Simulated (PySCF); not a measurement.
What B97-2 and PBE0 cost for C5H8PS

C5H8PS (SMILES C=CP(=C)([S-])C=C) has 15 atoms, and is taken here with a charge of −1 and with spin multiplicity 1. A run at the PBE0-D3(BJ)/ma-def2-SVP level (174 basis functions) took 22 s in PySCF, on 1 thread of an Intel Xeon at 2.5 GHz. Every run below took under a minute.

Neighbour distances: P–S 1.95 Å, C–P 1.73 to 1.85 Å, C–C 1.32 to 1.33 Å, C–H 1.08 to 1.09 Å. Single points, computed with PySCF 2.14.0 (with in-house routines). Settings: density fitting. Each run used 1 thread of an Intel Xeon at 2.5 GHz.

Method        Basis                        Energy (hartree)  HOMO–LUMO gap (eV)  Wall time  Notes
B97-2         6-31G (87 functions)         −934.73431        4.22                10 s       continuum solvent, benzonitrile
PBE0-D3(BJ)   ma-def2-SVP (174 functions)  −934.00484        3.88                22 s
ωB97X-D3(BJ)  ma-def2-SVP (174 functions)  −934.63839        7.54                24 s

No ratio to B97-2/6-31G is drawn for PBE0-D3(BJ)/ma-def2-SVP or ωB97X-D3(BJ)/ma-def2-SVP, since the runs differ in settings.

Each time is the wall time of a single run on a host shared with other jobs, which makes it rough. The results hold for the settings shown, and need not be converged.
